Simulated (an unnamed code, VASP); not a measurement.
# The cost of calculations on NaH3Se2O6

The system is a periodic cell of composition NaH3Se2O6. A run at the r²SCAN level (24 atoms, 6×4×3 k mesh) finished in 2.6 min in the unnamed code, on 1 thread of an Intel Xeon Platinum 8488C (Sapphire Rapids).

Cell: 24 atoms, space group P2_1/c, edges of 4.690, 5.959 and 11.224 Å, angles of 90°, 110.8° and 90°, 12.22 Å³ per atom. Single points with forces, stress, populations and field gradients, run with the unnamed code. Settings: a 6×4×3 k mesh; no spin polarisation. Each one ran with 1 thread of an Intel Xeon Platinum 8488C (Sapphire Rapids).

| Method | Basis | Gap (eV) | Pressure (GPa) | Largest force (eV/Å) | Wall time |
| --- | --- | --- | --- | --- | --- |
| PBE | PAW, 420 eV | 4.24 | 0.1 | 0.226 | 66 s |
| r²SCAN | PAW, 500 eV | 4.61 | −4.2 | 0.999 | 2.6 min |

No cost ratio is given, since the runs differ in settings.

The cell is the same as above. Single point with forces, stress and field gradients, run with VASP 6.6.1. Settings: plane waves to 520 eV with PAW (H, Na_pv, O, Se); a 6×4×3 k mesh; no spin polarisation. Result: gap 4.59 eV, pressure −3.8 GPa, largest force 0.736 eV/Å.

The forces show that the atoms are well away from equilibrium.

The r²SCAN (unnamed code) run was launched with `dft run input.yaml --threads 1 --pin off --max-ram 2560MiB --backend cpu --events-out ev --progress --plain --runs-dir out`.

Each time is the wall time of a single run on a host shared with other jobs, which makes it rough. The times of the unnamed code are those of a development build of December 2026. Gaps are read on the k mesh, which can miss the band edges. The results hold for the settings shown, and need not be converged.
